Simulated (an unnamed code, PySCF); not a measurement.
# What LDA and CCSD(T) cost for C5H10S

C5H10S (SMILES CC1CCSC1) has 16 atoms, and is taken here as neutral and with spin multiplicity 1. A run at the CCSD(T)/def2-TZVPP level (337 basis functions) took 20 s in the unnamed code, on one NVIDIA H100 GPU and 2 threads of an AMD EPYC 7R13 (Zen 3).

Neighbour distances: C–S 1.82 Å, C–C 1.52 Å, C–H 1.09 to 1.10 Å. Single points, run with the unnamed code. Each run used one NVIDIA H100 GPU and 2 threads of an AMD EPYC 7R13 (Zen 3).

| Method | Basis | Energy (hartree) | Correlation energy (hartree) | HOMO–LUMO gap (eV) | Dipole (D) | Wall time | Notes |
| --- | --- | --- | --- | --- | --- | --- | --- |
| LDA | def2-TZVPP (337 functions) | −591.60993 | – | 4.69 | – | 2.7 s |  |
| revPBE-D4 | def2-TZVPP (337 functions) | −594.74673 | – | 4.83 | – | 2.8 s |  |
| B97M-V | def2-TZVPP (337 functions) | −594.74361 | – | 5.33 | – | 4.0 s |  |
| r²SCAN-D4 | def2-TZVPP (337 functions) | −594.68945 | – | 5.36 | 2.20 | 3.5 s | also forces |
| HSE06-D4 | def2-TZVPP (337 functions) | −594.44919 | – | 6.15 | – | 2.7 s |  |
| PBE0-D4 | def2-TZVPP (337 functions) | −594.46991 | – | 6.93 | – | 2.7 s |  |
| r²SCANh-D4 | def2-TZVPP (337 functions) | −594.68232 | – | 6.17 | – | 2.5 s |  |
| PBE-QIDH | def2-TZVPP (337 functions) | −594.34877 | – | – | – | 5.5 s | 10 frozen orbitals |
| MP2 | def2-QZVPP (655 functions) | −593.90976 | −1.10890 | – | – | 6.5 s | 10 frozen orbitals |
| RPA@PBE | def2-TZVPP (337 functions) | −594.45530 | −1.73425 | – | – | 4.0 s | 10 frozen orbitals |
| CCSD(T) | def2-TZVPP (337 functions) | −593.92903 | −1.14838 | – | – | 20 s | 10 frozen orbitals |

No ratio to LDA/def2-TZVPP is drawn for the higher levels, because of different settings or a GPU on a shared host.

Another geometry was used too. Neighbour distances: C–S 1.83 Å, C–C 1.52 to 1.53 Å, C–H 1.09 to 1.10 Å. NMR calculations, run with PySCF 2.14.0 (with in-house routines). Settings: density fitting. Hardware for each run: 1 thread of an Arm Neoverse V1.

| Method | Basis | Mean C shielding (ppm) | Mean H shielding (ppm) | HOMO–LUMO gap (eV) | Notes |
| --- | --- | --- | --- | --- | --- |
| KT3 | IGLO-II (205 functions) | 151.9 | 30.10 | 4.87 |  |
| PBE0 | pcSseg-1 (159 functions) | 149.7 | 29.76 | 7.13 | also field gradients |

The CCSD(T)/def2-TZVPP run was launched with `dft run in.yaml --threads 2 --pin off --events-out ev --progress --plain --max-ram 22528MiB --backend cuda --devices 0, --max-vram 18GiB`.

Each time is the wall time of a single run on a shared host, where other jobs can slow it. Other jobs may have used the GPU too. The times of the unnamed code are those of a development build of December 2026. Unless noted, its times include a search for a lower state from other starts. Results belong to these settings; their convergence is not shown here.
